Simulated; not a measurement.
# How long does HSE06 take for B18O26?

The system is a supercell of composition B18O26 with a charge of +1 per cell. A run at the HSE06 level (44 atoms, 1×1×1 shifted k mesh) finished in 25 s, on 8 threads of an AMD EPYC 9R45 (Zen 5), building on an earlier run. Every run below took under a minute.

Cell: 44 atoms, edges of 7.531, 7.531 and 8.366 Å, angles of 90°, 90° and 120°, 9.34 Å³ per atom. Single points with forces, computed with an electronic-structure code. Settings: a 1×1×1 shifted k mesh; spin-polarised; total moment held. Each one ran with 8 threads of an AMD EPYC 9R45 (Zen 5).

| Method | Basis | Gap (eV) | Largest force (eV/Å) | Net moment (μB) | Wall time | Notes |
| --- | --- | --- | --- | --- | --- | --- |
| PBEsol | PAW (an earlier set), 550 eV | 1.47 | 0.028 | 1.00 | 2.8 s |  |
| r²SCAN | PAW (an earlier set), 500 eV | 2.40 | 0.364 | 1.00 | 4.7 s |  |
| HSE06 | PAW (an earlier set), 420 eV | 2.98 | 0.492 | 1.00 | 25 s | started from an earlier run; also populations, field gradients and analysis of states |

No ratio to PBEsol is drawn for r²SCAN or HSE06, since the runs differ in settings.

The HSE06 run was launched with `dft run input.yaml --threads 8 --pin off --max-ram 19783MiB --backend cpu --events-out ev --progress --plain --runs-dir out`.

Times are wall-clock times, each measured once on a shared host, where other jobs can slow it. The program was a development build of December 2026, and later builds may differ in speed. With spin, its times can include a search for a lower state. Gaps lie between the cell's highest filled and lowest empty level on the k mesh. The 1×1×1 mesh is coarse, and a denser one would cost more. The results hold for the settings shown, and need not be converged.
